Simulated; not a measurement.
# How long does CCSD(T) take for C5H6ClNO2?

C5H6ClNO2 (SMILES CCOc1cc(Cl)on1) has 15 atoms, and is taken here as neutral and with spin multiplicity 1. A run at the CCSD(T)/def2-SVP level (160 basis functions) took 73 s, on 4 threads of an Arm Neoverse V1.

Neighbour distances include: C–Cl 1.70 Å, N–O 1.40 Å, C–O 1.33 to 1.44 Å, C–N 1.32 Å. Single points, computed with an electronic-structure code. Hardware for each run: 4 threads of an Arm Neoverse V1.

| Method | Basis | Energy (hartree) | Correlation energy (hartree) | Wall time | Notes |
| --- | --- | --- | --- | --- | --- |
| MP2 | def2-TZVPP (374 functions) | −858.25825 | −1.66240 | 14 s | 13 frozen orbitals |
| CCSD(T) | def2-SVP (160 functions) | −857.40444 | −1.43195 | 73 s | 13 frozen orbitals |

No ratio is drawn from the two times, since the runs differ in settings.

Another geometry was used too. Neighbour distances include: C–Cl 1.69 Å, N–O 1.36 Å, C–O 1.32 to 1.43 Å, C–N 1.31 Å. Single point, run with an electronic-structure code. Settings: def2-SVP (160 functions); no search from other starts. r²SCAN-D4 took 2.6 s on 4 threads of an Arm Neoverse V1. Result: energy −858.79212 hartree.

The CCSD(T)/def2-SVP run was launched with `dft run input.yaml --threads 4 --pin off --max-ram 7830MiB --events-out events.jsonl --progress --plain --runs-dir runs`.

Each time is the wall time of a single run on a host shared with other jobs, which makes it rough. The times of the program are those of a development build of December 2026. Unless noted, its times include a search for a lower state from other starts. The results hold for the settings shown, and need not be converged.
